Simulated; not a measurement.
The cost of calculations on C2H4AlFO

C2H4AlFO has 9 atoms, and is taken here with a charge of +1 and with spin multiplicity 2. A run at the B3LYP5/cc-pVTZ level (210 basis functions) took 13 s, on 2 threads of an Intel Xeon Platinum 8581C (Emerald Rapids). Every run below took under a minute.

Neighbour distances include: Al–O 1.69 Å, Al–C 1.95 Å, C–F 1.36 Å, C–C 1.33 Å. Single point with forces, computed with an electronic-structure code. Settings: pcseg-2 (210 functions); unrestricted; density fitting. wPBEh took 42 s on 2 threads of an Intel Xeon Platinum 8581C (Emerald Rapids). Result: energy −495.54250 hartree.

Another geometry was used too. Neighbour distances include: Al–O 1.56 Å, Al–C 1.80 Å, C–F 1.25 Å, C–C 1.22 Å. The geometry need not be a minimum. Single point, run with an electronic-structure code. Settings: cc-pVTZ (210 functions); unrestricted; scalar-relativistic. B3LYP5 took 13 s on 2 threads of an Intel Xeon Platinum 8581C (Emerald Rapids). Result: energy −496.20553 hartree.

The B3LYP5/cc-pVTZ run was launched with:
    dft run in.yaml --threads 2 --pin off --events-out ev --progress --plain --max-ram 4352MiB

Times are wall-clock times, each measured once on a shared host, where other jobs can slow it. The program was a development build of December 2026, and later builds may differ in speed. Unless noted, its times include a search for a lower state from other starts. Results belong to these settings; their convergence is not shown here.
